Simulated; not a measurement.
# How long does CCSD(T) take for C2H7BOS?

C2H7BOS (SMILES CCB(O)S) has 12 atoms, and is taken here as neutral and with spin multiplicity 1. A run at the CCSD(T)/def2-TZVPP level (264 basis functions) took 3.1 min, on 4 threads of an Arm Neoverse V1. Every run below took under five minutes.

Neighbour distances include: B–S 1.83 Å, B–O 1.36 Å, C–C 1.52 Å, B–C 1.57 Å. Single points, run with an electronic-structure code. Each run used 4 threads of an Arm Neoverse V1.

| Method | Basis | Energy (hartree) | Correlation energy (hartree) | HOMO–LUMO gap (eV) | Dipole (D) | Wall time | Notes |
| --- | --- | --- | --- | --- | --- | --- | --- |
| BLYP-D4 | def2-TZVPP (264 functions) | −578.80905 | – | 5.49 | – | 2.1 s |  |
| revPBE-D4 | def2-TZVPP (264 functions) | −578.76570 | – | 5.68 | – | 2.2 s |  |
| B97M-V | def2-TZVPP (264 functions) | −578.76262 | – | 6.20 | – | 11 s |  |
| r²SCAN-D4 | def2-TZVPP (264 functions) | −578.74177 | – | 6.40 | 0.26 | 5.5 s | also forces |
| CAM-B3LYP-D4 | def2-TZVPP (264 functions) | −578.80053 | – | 9.98 | – | 3.6 s |  |
| HSE06-D4 | def2-TZVPP (264 functions) | −578.50589 | – | 7.01 | – | 3.4 s |  |
| PBE0-D4 | def2-TZVPP (264 functions) | −578.52417 | – | 7.79 | – | 3.1 s |  |
| PBE-QIDH | def2-TZVPP (264 functions) | −578.40851 | – | – | – | 6.0 s | 9 frozen orbitals |
| MP2 | def2-QZVPP (508 functions) | −578.02327 | −0.93287 | – | – | 26 s | 9 frozen orbitals |
| RPA@PBE | def2-TZVPP (264 functions) | −578.45655 | −1.43882 | – | – | 6.5 s | 9 frozen orbitals |
| CCSD(T) | def2-TZVPP (264 functions) | −578.02581 | −0.95500 | – | – | 3.1 min | 9 frozen orbitals |

With matching settings and hardware, PBE-QIDH/def2-TZVPP took about 2.8 times as long as BLYP-D4/def2-TZVPP, RPA@PBE/def2-TZVPP about 3.0 times and CCSD(T)/def2-TZVPP about 86 times. No ratio to BLYP-D4/def2-TZVPP is drawn for r²SCAN-D4/def2-TZVPP or MP2/def2-QZVPP, since the runs differ in settings.

The CCSD(T)/def2-TZVPP run was launched with `dft run in.yaml --threads 4 --pin off --events-out ev --progress --plain --max-ram 10444MiB`.

Times are wall-clock times, each measured once on a shared host, where other jobs can slow it. The program was a development build of December 2026, and later builds may differ in speed. Unless noted, its times include a search for a lower state from other starts. The results hold for the settings shown, and need not be converged.
